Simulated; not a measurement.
# CH7N2OSc: results and run times by method

CH7N2OSc (SMILES C[O][Sc]([NH2])[NH2]) has 12 atoms, and is taken here as neutral and with spin multiplicity 3, which need not be its ground state. A run at the ωB97M-V/6-31G level (77 basis functions) needed 61 s, on 4 threads of an AMD EPYC 7R43 (Zen 3).

Neighbour distances include: Sc–O 1.87 Å, Sc–N 2.00 Å, C–O 1.38 Å, N–H 1.01 Å. Single point with forces, run with an electronic-structure code. Settings: 6-31G (77 functions); unrestricted. ωB97M-V took 61 s on 4 threads of an AMD EPYC 7R43 (Zen 3). Result: energy −987.46879 hartree, dipole 2.74 D.

Another geometry was used too. Neighbour distances include: Sc–O 1.83 Å, Sc–N 2.01 Å, C–O 1.39 Å, N–H 1.02 Å. Single point, computed with an electronic-structure code. Settings: def2-SVP (122 functions); unrestricted; no search from other starts. r²SCAN-D4 took 6.3 s on 2 threads of an Arm Neoverse V2. Result: energy −987.32819 hartree.

The ωB97M-V/6-31G run was launched with `dft run in.yaml --threads 4 --pin off --events-out ev --progress --plain --max-ram 11315MiB`.

Each time is the wall time of a single run on a host shared with other jobs, which makes it rough. The times of the program are those of a development build of December 2026. Unless noted, its times include a search for a lower state from other starts. Results belong to these settings; their convergence is not shown here.
